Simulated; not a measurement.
# What PBE and HSE06 cost for La15HO24

The system is a supercell of composition La15HO24. A run at the HSE06 level (40 atoms, 1×1×1 shifted k mesh) finished in 8.2 min, on 8 threads of an Intel Xeon 6975P-C (Granite Rapids), building on an earlier run. Every run below took under ten minutes.

Cell: 40 atoms, edges of 7.881, 7.881 and 12.376 Å, angles of 90°, 90° and 120°, 16.64 Å³ per atom. Single points with forces, run with an electronic-structure code. Settings: a 1×1×1 shifted k mesh; spin-polarised; total moment held. Each run used 8 threads of an Intel Xeon 6975P-C (Granite Rapids).

| Method | Basis | Gap (eV) | Largest force (eV/Å) | Net moment (μB) | Wall time | Notes |
| --- | --- | --- | --- | --- | --- | --- |
| PBE | PAW (an earlier set), 550 eV | 0.05 | 0.038 | 2.00 | 14 s |  |
| r²SCAN | PAW (an earlier set), 500 eV | 0.08 | 0.408 | 2.00 | 21 s |  |
| HSE06 | PAW (an earlier set), 420 eV | 0.34 | 0.745 | 2.00 | 8.2 min | started from an earlier run; also populations, field gradients and analysis of states |

No ratio to PBE is drawn for r²SCAN or HSE06, since the runs differ in settings. At one k point in this cell, the results of HSE06 may be off.

The HSE06 run was launched with `dft run input.yaml --threads 8 --pin off --max-ram 18841MiB --backend cpu --events-out ev --progress --plain --runs-dir out`.

Times are wall-clock times, each measured once on a shared host, where other jobs can slow it. The program was a development build of December 2026, and later builds may differ in speed. With spin, its times can include a search for a lower state. Gaps lie between the cell's highest filled and lowest empty level on the k mesh. The 1×1×1 mesh is coarse, and a denser one would cost more. Results belong to these settings; their convergence is not shown here.
